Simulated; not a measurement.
How long does CCSD(T) take for CH8GeS?

CH8GeS has 11 atoms, and is taken here as neutral and with spin multiplicity 1. A run at the CCSD(T)/def2-TZVPP level (233 basis functions) took 80 s, on 4 threads of an Arm Neoverse V2. Every run below took under five minutes.

Neighbour distances: Ge–C 1.95 Å, Ge–H 1.54 Å, S–H 1.34 Å, C–H 1.09 Å. No bond of normal length joins CH6Ge and H2S, which come within 2.78 Å. The geometry need not be a minimum. Single points, run with an electronic-structure code. Each one ran with 4 threads of an Arm Neoverse V2.

Method     Basis                       Energy (hartree)  Correlation energy (hartree)  HOMO–LUMO gap (eV)  Wall time  Notes
LDA        def2-TZVPP (233 functions)  −2513.14929       –                             –                   0.80 s
PBE-D4     def2-TZVPP (233 functions)  −2517.57496       –                             –                   1.1 s
B97M-V     def2-TZVPP (233 functions)  −2517.64650       –                             –                   6.0 s
r²SCAN-D4  def2-TZVPP (233 functions)  −2518.06538       –                             –                   2.5 s
HF         STO-3G (40 functions)       −2486.97578       –                             –                   0.10 s
B3LYP-D4   def2-TZVPP (233 functions)  −2518.21878       –                             –                   1.6 s
PBE0-D4    def2-TZVPP (233 functions)  −2517.67741       –                             7.98                1.9 s
ωB97M-V    def2-TZVPP (233 functions)  −2517.94303       –                             –                   5.5 s
B2PLYP     def2-TZVPP (233 functions)  −2517.58762       –                             –                   3.3 s      15 frozen orbitals
MP2        def2-QZVPP (456 functions)  −2516.44103       −0.94056                      –                   13 s       15 frozen orbitals
RPA@PBE    def2-TZVPP (233 functions)  −2516.51510       −1.12145                      –                   2.9 s      15 frozen orbitals
CCSD(T)    def2-TZVPP (233 functions)  −2516.17085       −0.72631                      –                   80 s       15 frozen orbitals

With matching settings and hardware, B2PLYP/def2-TZVPP took about 2.8 times as long as PBE-D4/def2-TZVPP, RPA@PBE/def2-TZVPP about 2.5 times and CCSD(T)/def2-TZVPP about 69 times. No ratio to PBE-D4/def2-TZVPP is drawn for MP2/def2-QZVPP, since the runs differ in settings.

The CCSD(T)/def2-TZVPP run was launched with:
    dft run in.yaml --threads 4 --pin off --events-out ev --progress --plain --max-ram 9574MiB

Times are wall-clock times, each measured once on a host shared with other jobs, which makes it rough. The times of the program are those of a development build of December 2026. Unless noted, its times include a search for a lower state from other starts. Results belong to these settings; their convergence is not shown here.
